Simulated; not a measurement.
# The cost of calculations on C2H7FNO2Ta

C2H7FNO2Ta has 14 atoms, and is taken here as neutral and with spin multiplicity 1. A run at the CCSD(T)/def2-QZVPP level (633 basis functions) finished in 5.2 min, on one NVIDIA H100 GPU and 2 threads of an AMD EPYC 7R13 (Zen 3).

Neighbour distances include: Ta–F 1.90 Å, Ta–O 1.89 Å, Ta–N 1.77 Å, C–O 1.39 Å. Single points, run with an electronic-structure code. Settings: core potential. Each run used one NVIDIA H100 GPU and 2 threads of an AMD EPYC 7R13 (Zen 3).

| Method | Basis | Energy (hartree) | Correlation energy (hartree) | Wall time | Notes |
| --- | --- | --- | --- | --- | --- |
| PBE | def2-TZVP (268 functions) | −442.47026 | – | 2.7 s | unrestricted |
| r²SCAN | def2-TZVP (268 functions) | −442.70075 | – | 3.3 s | unrestricted |
| HF | def2-SVP (151 functions) | −439.69318 | – | 4.1 s | unrestricted |
| B3LYP | def2-TZVP (268 functions) | −442.88780 | – | 3.0 s | unrestricted |
| PBE0 | def2-TZVP (268 functions) | −442.42502 | – | 3.9 s | unrestricted |
| ωB97M-V | def2-TZVP (268 functions) | −442.63403 | – | 6.5 s | unrestricted |
| B2PLYP | def2-TZVP (268 functions) | −442.41019 | – | 6.0 s | 10 frozen orbitals; unrestricted |
| CCSD(T) | def2-TZVPP (340 functions) | −441.72657 | −1.54227 | 13 s | 10 frozen orbitals |
| CCSD(T) | def2-QZVPP (633 functions) | −441.84499 | −1.64177 | 5.2 min | 10 frozen orbitals |

No ratio to PBE/def2-TZVP is drawn for the higher levels, because of different settings or searches for a lower state.

The CCSD(T)/def2-QZVPP run was launched with `dft run in.yaml --threads 2 --pin off --events-out ev --progress --plain --max-ram 34560MiB --backend cuda --devices 0, --max-vram 37GiB`.

Each time is the wall time of a single run on a shared host, where other jobs can slow it. Other jobs may have used the GPU too. The times of the program are those of a development build of December 2026. Unless noted, its times include a search for a lower state from other starts. Results belong to these settings; their convergence is not shown here.
